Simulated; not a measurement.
# The cost of calculations on CH7GaO4

CH7GaO4 (SMILES C[OH+][Ga-]([OH])([OH])[OH]) has 13 atoms, and is taken here as neutral and with spin multiplicity 1. A run at the CCSD(T)/def2-SVP level (137 basis functions) needed 35 s, on 4 threads of an Arm Neoverse V1. Every run below took under a minute.

Neighbour distances: Ga–O 1.79 to 2.09 Å, C–O 1.43 Å, O–H 0.96 to 0.97 Å, C–H 1.09 Å. Single points, computed with an electronic-structure code. Hardware for each run: 4 threads of an Arm Neoverse V1.

| Method | Basis | Energy (hartree) | Correlation energy (hartree) | HOMO–LUMO gap (eV) | Dipole (D) | Wall time | Notes |
| --- | --- | --- | --- | --- | --- | --- | --- |
| LDA | def2-TZVPP (301 functions) | −2262.75913 | – | 5.30 | – | 2.2 s |  |
| revPBE-D4 | def2-TZVPP (301 functions) | −2268.09362 | – | 5.37 | – | 3.6 s |  |
| B97M-V | def2-TZVPP (301 functions) | −2267.86145 | – | 5.94 | – | 18 s |  |
| r²SCAN-D4 | def2-TZVPP (301 functions) | −2268.15163 | – | 6.18 | 3.96 | 9.0 s | also forces |
| CAM-B3LYP-D4 | def2-TZVPP (301 functions) | −2268.34366 | – | 10.31 | – | 7.5 s |  |
| HSE06-D4 | def2-TZVPP (301 functions) | −2267.69343 | – | 7.18 | – | 7.0 s |  |
| PBE0-D4 | def2-TZVPP (301 functions) | −2267.71030 | – | 7.97 | – | 6.5 s |  |
| PBE-QIDH | def2-TZVPP (301 functions) | −2267.33174 | – | – | – | 12 s | 14 frozen orbitals |
| MP2 | def2-TZVPP (301 functions) | −2266.29528 | −1.38883 | – | – | 7.5 s | 14 frozen orbitals |
| RPA@PBE | def2-TZVPP (301 functions) | −2266.94318 | −2.12859 | – | – | 13 s | 14 frozen orbitals |
| CCSD(T) | def2-SVP (137 functions) | −2265.40168 | −1.17399 | – | – | 35 s | 14 frozen orbitals |

At the same numerical settings on the same kind of machine, PBE-QIDH/def2-TZVPP took about 5.3 times as long as LDA/def2-TZVPP, MP2/def2-TZVPP about 3.5 times and RPA@PBE/def2-TZVPP about 6.0 times. No ratio to LDA/def2-TZVPP is drawn for r²SCAN-D4/def2-TZVPP or CCSD(T)/def2-SVP, since the runs differ in settings.

The CCSD(T)/def2-SVP run was launched with `dft run in.yaml --threads 4 --pin off --events-out ev --progress --plain --max-ram 11315MiB`.

Each time is the wall time of a single run on a host shared with other jobs, which makes it rough. The times of the program are those of a development build of December 2026. Unless noted, its times include a search for a lower state from other starts. The results hold for the settings shown, and need not be converged.
